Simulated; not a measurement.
Timings for CH2S2Se: PBE, CCSD(T) and more

CH2S2Se (SMILES S=C=S.[SeH2]) has 6 atoms, and is taken here as neutral and with spin multiplicity 1. A run at the CCSD(T)/def2-TZVPPD level (230 basis functions) took 1.9 min, on 4 threads of an Arm Neoverse V2.

Neighbour distances: C–S 1.55 Å, Se–H 1.47 Å. No bond of normal length joins H2Se and CS2, which come within 3.33 Å. Single points, run with an electronic-structure code. Each run used 4 threads of an Arm Neoverse V2.

Method     Basis                        Energy (hartree)  Correlation energy (hartree)  HOMO–LUMO gap (eV)  Wall time  Notes
PBE-D4     def2-TZVPPD (230 functions)  −3236.54595       –                             –                   1.9 s
revPBE-D4  def2-TZVPPD (230 functions)  −3236.95625       –                             –                   2.1 s
B97M-V     def2-TZVPPD (230 functions)  −3236.64904       –                             –                   9.0 s
r²SCAN-D4  def2-TZVPPD (230 functions)  −3237.20085       –                             –                   4.7 s
HF         STO-3G (43 functions)        −3198.41414       –                             –                   0.15 s
B3LYP-D4   def2-TZVPPD (230 functions)  −3237.36676       –                             –                   3.4 s
HSE06-D4   def2-TZVPPD (230 functions)  −3236.66239       –                             –                   3.2 s
PBE0-D4    def2-TZVPPD (230 functions)  −3236.67583       –                             4.98                3.3 s
B2PLYP     def2-TZVPPD (230 functions)  −3236.62432       –                             –                   5.5 s      20 frozen orbitals
MP2        def2-QZVPPD (385 functions)  −3235.16188       −1.12947                      –                   15 s       20 frozen orbitals
CCSD(T)    def2-TZVPPD (230 functions)  −3234.82288       −0.86038                      –                   1.9 min    20 frozen orbitals

With matching settings and hardware, PBE0-D4/def2-TZVPPD took about 1.7 times as long as PBE-D4/def2-TZVPPD, B2PLYP/def2-TZVPPD about 2.8 times and CCSD(T)/def2-TZVPPD about 58 times. No ratio to PBE-D4/def2-TZVPPD is drawn for MP2/def2-QZVPPD, since the runs differ in settings.

The CCSD(T)/def2-TZVPPD run was launched with:
    dft run in.yaml --threads 4 --pin off --events-out ev --progress --plain --max-ram 9574MiB

Times are wall-clock times, each measured once on a host shared with other jobs, which makes it rough. The program was a development build of December 2026, and later builds may differ in speed. Unless noted, its times include a search for a lower state from other starts. Results belong to these settings; their convergence is not shown here.
